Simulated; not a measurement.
# The cost of calculations on LiVS2

The system is a crystal of composition LiVS2. A relaxation at fixed volume at the r²SCAN-D3(BJ)-ATM level (4 atoms, 8×8×4 k mesh) needed 20 s, on 4 threads of an Arm Neoverse V1, building on an earlier run.

Starting cell: 4 atoms, space group P-3m1, edges of 3.435, 3.435 and 5.945 Å, angles of 90°, 90° and 120°, 15.19 Å³ per atom. Relaxations at fixed volume, computed with an electronic-structure code. Further output: populations. Settings: an 8×8×4 k mesh; spin-polarised; started from an earlier run. Each run used 4 threads of an Arm Neoverse V1.
- BLYP-D3(BJ) (plane waves to 420 eV with PAW): 5.6 s; no gap, net moment 1.98 μB
- RPBE (plane waves to 420 eV with PAW): 4.0 s; no gap, net moment 1.99 μB
- r²SCAN-D3(BJ)-ATM (plane waves to 500 eV with PAW): 20 s; no gap, net moment 2.00 μB

No ratio to BLYP-D3(BJ) is drawn for r²SCAN-D3(BJ)-ATM, since the runs differ in settings.

The r²SCAN-D3(BJ)-ATM run was launched with `dft run input.yaml --threads 4 --pin off --max-ram 8192MiB --backend cpu --events-out ev --progress --plain --runs-dir out`.

Each time is the wall time of a single run on a host shared with other jobs, which makes it rough. The times of the program are those of a development build of December 2026. With spin, its times can include a search for a lower state. Results belong to these settings; their convergence is not shown here.
